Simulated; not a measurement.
# The cost of calculations on SiPH2O2

SiPH2O2 (SMILES O1[SiH]2O[PH]12) has 6 atoms, and is taken here as neutral and with spin multiplicity 2. A run at the r²SCAN-D4/def2-SVP level (74 basis functions) finished in 8.1 s, on 1 thread of an AMD EPYC (Zen 3).

Neighbour distances include: Si–P 2.46 Å, P–O 1.67 Å, Si–O 1.70 Å, P–H 1.42 Å. Single points, computed with an electronic-structure code. Settings: unrestricted. Hardware for each run: 1 thread of an AMD EPYC (Zen 3).

| Method | Basis | Energy (hartree) | Wall time | Notes |
| --- | --- | --- | --- | --- |
| r²SCAN-D4 | def2-SVP (74 functions) | −782.06589 | 8.1 s | no search from other starts |
| HF | STO-3G (30 functions) | −771.34407 | 0.79 s |  |

No cost ratio is given, since the runs differ in settings.

The r²SCAN-D4/def2-SVP run was launched with `dft run input.yaml --threads 1 --pin off --max-ram 2610MiB --events-out events.jsonl --progress --plain --runs-dir runs`.

Times are wall-clock times, each measured once on a host shared with other jobs, which makes it rough. The times of the program are those of a development build of December 2026. Unless noted, its times include a search for a lower state from other starts. Results belong to these settings; their convergence is not shown here.
